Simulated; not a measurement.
# CH6NOSi: results and run times by method

CH6NOSi (SMILES C[N][SiH2]O) has 10 atoms, and is taken here as neutral and with spin multiplicity 2. A run at the CCSD(T)/def2-TZVPP level (219 basis functions) finished in 4.3 min, on 4 threads of an Arm Neoverse V2. Every run below took under five minutes.

Neighbour distances include: Si–O 1.64 Å, Si–N 1.73 Å, C–N 1.42 Å, Si–H 1.49 Å. Single points, computed with an electronic-structure code. Settings: unrestricted. Hardware for each run: 4 threads of an Arm Neoverse V2.

| Method | Basis | Energy (hartree) | Correlation energy (hartree) | Dipole (D) | Wall time | Notes |
| --- | --- | --- | --- | --- | --- | --- |
| BLYP-D4 | def2-TZVPP (219 functions) | −461.22050 | – | – | 3.1 s |  |
| revPBE-D4 | def2-TZVPP (219 functions) | −461.16433 | – | – | 3.3 s |  |
| B97M-V | def2-TZVPP (219 functions) | −461.15639 | – | – | 12 s |  |
| r²SCAN-D4 | def2-TZVPP (219 functions) | −461.14749 | – | 1.50 | 7.0 s | also forces |
| BHLYP-D4 | def2-TZVPP (219 functions) | −461.18190 | – | – | 6.0 s |  |
| HSE06-D4 | def2-TZVPP (219 functions) | −460.93369 | – | – | 4.8 s |  |
| PBE0-D4 | def2-TZVPP (219 functions) | −460.94949 | – | – | 4.2 s |  |
| B2PLYP | def2-TZVPP (219 functions) | −461.01136 | – | – | 6.5 s | 8 frozen orbitals |
| MP2 | def2-QZVPP (421 functions) | −460.49320 | −0.76111 | – | 29 s | 8 frozen orbitals |
| RPA@PBE | def2-TZVPP (219 functions) | −460.85539 | −1.19982 | – | 7.0 s | 8 frozen orbitals |
| CCSD(T) | def2-TZVPP (219 functions) | −460.49160 | −0.77751 | – | 4.3 min | 8 frozen orbitals |

No ratio to BLYP-D4/def2-TZVPP is drawn for the higher levels, because of different settings or searches for a lower state.

The CCSD(T)/def2-TZVPP run was launched with `dft run in.yaml --threads 4 --pin off --events-out ev --progress --plain --max-ram 10444MiB`.

Times are wall-clock times, each measured once on a host shared with other jobs, which makes it rough. The program was a development build of December 2026, and later builds may differ in speed. Unless noted, its times include a search for a lower state from other starts. The results hold for the settings shown, and need not be converged.
